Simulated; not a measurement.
# The cost of calculations on BSi3H8Br

BSi3H8Br (SMILES B[SiH](Br)[SiH2][SiH3]) has 13 atoms, and is taken here as neutral and with spin multiplicity 1. A run at the CCSD(T)/def2-SVP level (140 basis functions) finished in 24 s, on 2 threads of an Intel Xeon Platinum 8259CL (Cascade Lake).

Neighbour distances include: Si–Br 2.25 Å, Si–Si 2.35 to 2.36 Å, B–Si 1.99 Å, Si–H 1.49 to 1.50 Å. Single points, computed with an electronic-structure code. Each one ran with 2 threads of an Intel Xeon Platinum 8259CL (Cascade Lake).

| Method | Basis | Energy (hartree) | Correlation energy (hartree) | Wall time | Notes |
| --- | --- | --- | --- | --- | --- |
| MP2 | def2-TZVPP (317 functions) | −3469.35569 | −0.74763 | 16 s | 25 frozen orbitals |
| CCSD(T) | def2-SVP (140 functions) | −3468.66142 | −0.70500 | 24 s | 25 frozen orbitals |

No ratio is drawn from the two times, since the runs differ in settings.

Another geometry was used too. Neighbour distances include: Si–Br 2.28 Å, Si–Si 2.32 to 2.35 Å, B–Si 1.93 Å, Si–H 1.46 to 1.48 Å. Single point, run with an electronic-structure code. Settings: def2-SVP (140 functions); no search from other starts. r²SCAN-D4 took 3.3 s on 2 threads of an Intel Xeon Platinum 8259CL (Cascade Lake). Result: energy −3471.57450 hartree, HOMO–LUMO gap 3.12 eV.

The CCSD(T)/def2-SVP run was launched with `dft run input.yaml --threads 2 --pin off --max-ram 5220MiB --events-out events.jsonl --progress --plain --runs-dir runs`.

Times are wall-clock times, each measured once on a shared host, where other jobs can slow it. The program was a development build of December 2026, and later builds may differ in speed. Unless noted, its times include a search for a lower state from other starts. Results belong to these settings; their convergence is not shown here.
